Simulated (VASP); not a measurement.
# Li27OF26: results and run times by method

The system is a supercell of composition Li27OF26 with a charge of −1 per cell. A run at the r²SCAN level (54 atoms, 3×3×3 k mesh) finished in 3.6 min in VASP, on one NVIDIA H100 GPU and 4 MPI ranks on an AMD EPYC 7R13 (Zen 3).

Cell: 54 atoms, edges of 8.545 Å, angles of 60°, 8.17 Å³ per atom. Single points with forces and stress, run with VASP 6.6.1. Settings: a 3×3×3 k mesh; no spin polarisation.
- PBE (plane waves to 520 eV with PAW (F, Li_sv, O); also fields on a grid): 18 min with 1 MPI rank on an AMD EPYC 7R43 (Zen 3); largest force 0.024 eV/Å
- r²SCAN (plane waves to 720 eV with PAW (F, Li_sv, O); also field gradients): 3.6 min on one NVIDIA H100 GPU and 4 MPI ranks on an AMD EPYC 7R13 (Zen 3); largest force 0.039 eV/Å

No cost ratio is given, since the runs differ in hardware and settings. The time of r²SCAN includes a first step with PBE, which took 68 s. A busy host probably lengthened the run of r²SCAN.

Each step of the r²SCAN run was launched with `mpirun -np 4 vasp_std > vasp.out`.

Times are wall-clock times, each measured once on a shared host, where other jobs can slow it. Other jobs may have used the GPU too. The results hold for the settings shown, and need not be converged.
